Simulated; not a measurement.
How long does CCSD(T) take for GaAlSiHF2?

GaAlSiHF2 (SMILES [F][Al+][SiH-][Ga+][F]) has 6 atoms, and is taken here with a charge of +1 and with spin multiplicity 1. A run at the CCSD(T)/def2-SVP level (101 basis functions) needed 7.8 s, on 1 thread of an Intel Xeon 6975P-C (Granite Rapids). Every run below took under ten seconds.

Neighbour distances include: Ga–Si 2.37 Å, Ga–F 1.71 Å, Al–Si 2.40 Å, Al–F 1.63 Å. Single points, run with an electronic-structure code. Each one ran with 1 thread of an Intel Xeon 6975P-C (Granite Rapids).

Method   Basis                       Energy (hartree)  Correlation energy (hartree)  Wall time  Notes
MP2      def2-TZVPP (208 functions)  −2654.39055       −0.88172                      6.3 s      21 frozen orbitals
CCSD(T)  def2-SVP (101 functions)    −2653.55841       −0.74785                      7.8 s      21 frozen orbitals

No ratio is drawn from the two times, since the runs differ in settings.

Another geometry was used too. Neighbour distances include: Ga–Si 2.67 Å, Ga–F 1.75 Å, Al–Si 2.44 Å, Al–F 1.63 Å. Single point, computed with an electronic-structure code. Settings: def2-SVP (101 functions); no search from other starts. r²SCAN-D4 took 1.6 s on 1 thread of an Intel Xeon 6975P-C (Granite Rapids). Result: energy −2656.16060 hartree, HOMO–LUMO gap 3.35 eV.

The CCSD(T)/def2-SVP run was launched with:
    dft run input.yaml --threads 1 --pin off --max-ram 2610MiB --events-out events.jsonl --progress --plain --runs-dir runs

Each time is the wall time of a single run on a host shared with other jobs, which makes it rough. The program was a development build of December 2026, and later builds may differ in speed. Unless noted, its times include a search for a lower state from other starts. Results belong to these settings; their convergence is not shown here.
